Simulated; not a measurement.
# Cs4Pb4Br9Cl3: results and run times by method

The system is a periodic cell of composition Cs4Pb4Br9Cl3. A run at the r²SCAN level (40 atoms, 1×1×1 shifted k mesh) finished in 2.4 min, on 2 threads of an AMD EPYC 7R13 (Zen 3). Every run below took under five minutes.

Starting cell: 40 atoms, edges of 11.631 Å, angles of 90°, 39.34 Å³ per atom. Relaxation of the atoms and part of the cell, computed with an electronic-structure code. Further output: populations. Settings: plane waves to 420 eV with PAW; a 1×1×1 shifted k mesh; no spin polarisation; symmetry off. PBEsol took 34 s on one NVIDIA H100 GPU and 2 threads of an AMD EPYC 7R13 (Zen 3). Result: relaxed volume 37.88 Å³/atom, gap 3.13 eV.

Another cell: 40 atoms, space group P1, edges of 11.486 Å, angles of 90°, 37.88 Å³ per atom. Single point with forces, populations and analysis of states, computed with an electronic-structure code. Settings: plane waves to 500 eV with PAW; a 1×1×1 shifted k mesh; no spin polarisation; symmetry off. r²SCAN took 2.4 min on 2 threads of an AMD EPYC 7R13 (Zen 3). Result: gap 3.58 eV, largest force 0.055 eV/Å.

The r²SCAN run was launched with `dft run in.yaml --threads 2 --pin off --max-ram 30400MiB --runs-dir r --events-out ev --progress --plain`.

Each time is the wall time of a single run on a shared host, where other jobs can slow it. Other jobs may have used the GPU too. The program was a development build of December 2026, and later builds may differ in speed. Gaps are read on the k mesh, which can miss the band edges. Results belong to these settings; their convergence is not shown here.
